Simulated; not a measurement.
# The cost of calculations on Rb2BrCl

The system is a crystal of composition Rb2BrCl. A run at the G₀W₀@PBE level (4 atoms, 4×4×2 k mesh) needed 1.9 min, on 2 threads of an Intel Xeon 6975P-C (Granite Rapids). Every run below took under five minutes.

Cell: 4 atoms, space group P4/mmm, edges of 4.793, 4.793 and 6.779 Å, angles of 90°, 38.94 Å³ per atom. Single points, computed with an electronic-structure code. Settings: no spin polarisation. Each run used 2 threads of an Intel Xeon 6975P-C (Granite Rapids).
- PBE (plane waves to 420 eV with PAW; 6×6×4 mesh; also forces, stress and bands on a path): 3.9 s; gap 4.55 eV, pressure 0.6 GPa
- r²SCAN (plane waves to 500 eV with PAW; 6×6×4 mesh; also forces, stress and bands on a path): 4.3 s; gap 5.14 eV, pressure 0.0 GPa
- HSE06 (plane waves to 420 eV with PAW; 4×4×4 mesh; also forces, stress and bands on a path): 72 s; gap 5.72 eV, pressure 0.3 GPa
- PBE0 (plane waves to 420 eV with PAW; 4×4×4 mesh; also forces, stress and bands on a path): 67 s; gap 6.45 eV, pressure 0.3 GPa
- G₀W₀@PBE (plane waves to 420 eV with PAW; 4×4×2 mesh; 464 empty bands; screening to 120 eV; contour deformation): 1.9 min; gap 7.08 eV

No ratio to PBE is drawn for the higher levels, since the runs differ in settings. The 7.08 eV of G₀W₀@PBE is a quasiparticle gap; its starting point has 4.54 eV.

Starting cell: 4 atoms, space group P4/mmm, edges of 4.857, 4.857 and 6.869 Å, angles of 90°, 40.50 Å³ per atom. Relaxation of cell and atoms, computed with an electronic-structure code. Settings: plane waves to 500 eV with PAW; a 6×6×4 k mesh; no spin polarisation. r²SCAN took 13 s on 2 threads of an Intel Xeon 6975P-C (Granite Rapids). Result: relaxed volume 38.94 Å³/atom, gap 5.14 eV.

The G₀W₀@PBE run was launched with `dft run input.yaml --threads 2 --pin off --max-ram 2211MiB --backend cpu --events-out ev --progress --plain --runs-dir out`.

Times are wall-clock times, each measured once on a shared host, where other jobs can slow it. The program was a development build of December 2026, and later builds may differ in speed. Gaps are read on the k mesh, which can miss the band edges. Results belong to these settings; their convergence is not shown here.
